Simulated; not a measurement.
What PBE0 and B3LYP cost for Si3NH10F

Si3NH10F has 15 atoms, and is taken here as neutral and with spin multiplicity 1. A geometry optimisation at the B3LYP-D4/def2-SVP level (132 basis functions) finished in 36 s, on 4 threads of an Arm Neoverse N1.

Neighbour distances at the start include: Si–Si 2.26 to 2.36 Å, Si–N 1.75 Å, Si–H 1.49 to 1.51 Å, F–H 0.93 Å. No bond of normal length joins Si3NH9 and HF, which come within 1.74 Å. Geometry optimisation, run with an electronic-structure code. Settings: def2-SVP (132 functions). B3LYP-D4 took 36 s on 4 threads of an Arm Neoverse N1. Result: energy −1028.77972 hartree, dipole 2.26 D.

Neighbour distances at the start include: Si–Si 2.26 to 2.35 Å, Si–N 1.74 Å, Si–H 1.50 to 1.51 Å, F–H 0.92 Å. No bond of normal length joins Si3NH9 and HF, which come within 2.19 Å. Geometry optimisation, run with an electronic-structure code. Settings: def2-SVP (132 functions). PBE0-D4 took 73 s on 4 threads of an Arm Neoverse V2. Result: energy −1028.17580 hartree, dipole 1.56 D.

The B3LYP-D4 run was launched with:
    dft run input.yaml --threads 4 --pin off --max-ram 5120MiB --backend cpu --events-out ev --progress --plain --runs-dir out

Each time is the wall time of a single run on a shared host, where other jobs can slow it. The times of the program are those of a development build of December 2026. Unless noted, its times include a search for a lower state from other starts. The results hold for the settings shown, and need not be converged.
